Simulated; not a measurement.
# Timings for Zr6H16O20: PBE, RPA@PBE and more

Zr6H16O20 has 42 atoms, and is taken here as neutral and with spin multiplicity 1. A run at the RPA@PBE/def2-SVP level (546 basis functions) took 12 s, on one NVIDIA H100 GPU and 2 threads of an AMD EPYC 7R13 (Zen 3), building on an earlier run. Every run below took under a minute.

Neighbour distances: Zr–Zr 3.23 to 4.36 Å, Zr–O 1.94 to 2.43 Å, Zr–H 2.53 Å, O–H 0.97 to 1.02 Å. Single points, run with an electronic-structure code. Settings: no search from other starts. Each one ran with one NVIDIA H100 GPU and 2 threads of an AMD EPYC 7R13 (Zen 3).
- PBE-D4 (def2-SVP, 546 functions; density fitting; core potential; started from an earlier run): 4.2 s; energy −1795.69235 hartree, HOMO–LUMO gap 4.58 eV
- r²SCAN-D4 (def2-SVP, 546 functions; density fitting; core potential; started from an earlier run; also forces): 11 s; energy −1796.59688 hartree, HOMO–LUMO gap 5.11 eV, dipole 1.79 D
- HF (STO-3G, 278 functions): 5.5 s; energy −22508.26425 hartree, HOMO–LUMO gap 14.44 eV
- PBE0-D4 (def2-SVP, 546 functions; density fitting; core potential; started from an earlier run; also forces): 9.0 s; energy −1795.48846 hartree, HOMO–LUMO gap 7.07 eV, dipole 1.80 D
- MP2 (def2-SVP, 546 functions; 20 frozen orbitals; core potential; started from an earlier run): 7.0 s; energy −1791.74973 hartree, correlation energy −5.39213 hartree
- RPA@PBE (def2-SVP, 546 functions; 20 frozen orbitals; core potential; started from an earlier run): 12 s; energy −1793.82577 hartree, correlation energy −7.92769 hartree

No ratio to PBE-D4/def2-SVP is drawn for the higher levels, since the runs differ in settings.

The RPA@PBE/def2-SVP run was launched with `dft run in.yaml --threads 2 --pin off --events-out ev --progress --plain --max-ram 22528MiB --backend cuda --devices 0, --max-vram 18GiB`.

Times are wall-clock times, each measured once on a host shared with other jobs, which makes it rough. Other jobs may have used the GPU too. The times of the program are those of a development build of December 2026. The results hold for the settings shown, and need not be converged.
